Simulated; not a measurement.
# What LDA and CCSD(T) cost for CH7NO2Si

CH7NO2Si (SMILES NC(O)(O)[SiH3]) has 12 atoms, and is taken here as neutral and with spin multiplicity 1. A run at the CCSD(T)/def2-TZVPP level (264 basis functions) took 3.3 min, on 4 threads of an Arm Neoverse V2. Every run below took under five minutes.

Neighbour distances include: Si–C 1.93 Å, C–O 1.41 Å, C–N 1.42 Å, Si–H 1.49 Å. Single points, run with an electronic-structure code. Each run used 4 threads of an Arm Neoverse V2.

| Method | Basis | Energy (hartree) | Correlation energy (hartree) | HOMO–LUMO gap (eV) | Dipole (D) | Wall time | Notes |
| --- | --- | --- | --- | --- | --- | --- | --- |
| LDA | def2-TZVPP (264 functions) | −534.04992 | – | 5.48 | – | 1.3 s |  |
| BLYP-D4 | def2-TZVPP (264 functions) | −537.06338 | – | 5.55 | – | 2.3 s |  |
| B97M-V | def2-TZVPP (264 functions) | −536.98258 | – | 6.14 | – | 9.0 s |  |
| r²SCAN-D4 | def2-TZVPP (264 functions) | −536.96255 | – | 6.32 | 0.53 | 5.0 s | also forces |
| HSE06-D4 | def2-TZVPP (264 functions) | −536.70959 | – | 7.05 | – | 3.1 s |  |
| PBE0-D4 | def2-TZVPP (264 functions) | −536.72870 | – | 7.82 | – | 3.0 s |  |
| ωB97X-V | def2-TZVPP (264 functions) | −536.99175 | – | 12.14 | – | 7.0 s |  |
| PBE-QIDH | def2-TZVPP (264 functions) | −536.60338 | – | – | – | 5.5 s | 9 frozen orbitals |
| MP2 | def2-QZVPP (508 functions) | −536.24330 | −1.06883 | – | – | 27 s | 9 frozen orbitals |
| RPA@PBE | def2-TZVPP (264 functions) | −536.68909 | −1.60031 | – | – | 6.0 s | 9 frozen orbitals |
| CCSD(T) | def2-TZVPP (264 functions) | −536.22290 | −1.06896 | – | – | 3.3 min | 9 frozen orbitals |

On like hardware and at like settings, PBE-QIDH/def2-TZVPP took about 4.2 times as long as LDA/def2-TZVPP, RPA@PBE/def2-TZVPP about 4.6 times and CCSD(T)/def2-TZVPP about 150 times. No ratio to LDA/def2-TZVPP is drawn for r²SCAN-D4/def2-TZVPP or MP2/def2-QZVPP, since the runs differ in settings.

The CCSD(T)/def2-TZVPP run was launched with `dft run in.yaml --threads 4 --pin off --events-out ev --progress --plain --max-ram 10444MiB`.

Times are wall-clock times, each measured once on a host shared with other jobs, which makes it rough. The program was a development build of December 2026, and later builds may differ in speed. Unless noted, its times include a search for a lower state from other starts. Results belong to these settings; their convergence is not shown here.
